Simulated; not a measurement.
# What PBE and MP2 cost for CH4BNO

CH4BNO has 8 atoms, and is taken here with a charge of +1 and with spin multiplicity 2. A run at the MP2/def2-QZVPP level (348 basis functions) took 2.9 min, on 2 threads of an Arm Neoverse V1. Every run below took under five minutes.

Neighbour distances include: C–O 1.36 Å, B–O 1.36 Å, C–N 1.25 Å, N–H 1.02 Å. Single points, computed with an electronic-structure code. Settings: unrestricted. Each run used 2 threads of an Arm Neoverse V1.

| Method | Basis | Energy (hartree) | Correlation energy (hartree) | Wall time | Notes |
| --- | --- | --- | --- | --- | --- |
| PBE-D4 | def2-TZVPP (180 functions) | −194.79869 | – | 8.5 s |  |
| r²SCAN-D4 | def2-TZVPP (180 functions) | −194.92068 | – | 17 s |  |
| B3LYP-D4 | def2-TZVPP (180 functions) | −195.03810 | – | 17 s |  |
| PBE0-D4 | def2-TZVPP (180 functions) | −194.79418 | – | 19 s |  |
| ωB97M-V | def2-TZVPP (180 functions) | −194.94330 | – | 38 s |  |
| B2PLYP | def2-TZVPP (180 functions) | −194.86711 | – | 21 s | 4 frozen orbitals |
| MP2 | def2-TZVPP (180 functions) | −194.56398 | −0.63084 | 30 s | 4 frozen orbitals |
| MP2 | def2-QZVPP (348 functions) | −194.61967 | −0.67737 | 2.9 min | 4 frozen orbitals |

No ratio to PBE-D4/def2-TZVPP is drawn for the higher levels, because of different settings or searches for a lower state.

The MP2/def2-QZVPP run was launched with `dft run in.yaml --threads 2 --pin off --events-out ev --progress --plain --max-ram 4352MiB`.

Each time is the wall time of a single run on a host shared with other jobs, which makes it rough. The times of the program are those of a development build of December 2026. Unless noted, its times include a search for a lower state from other starts. The results hold for the settings shown, and need not be converged.
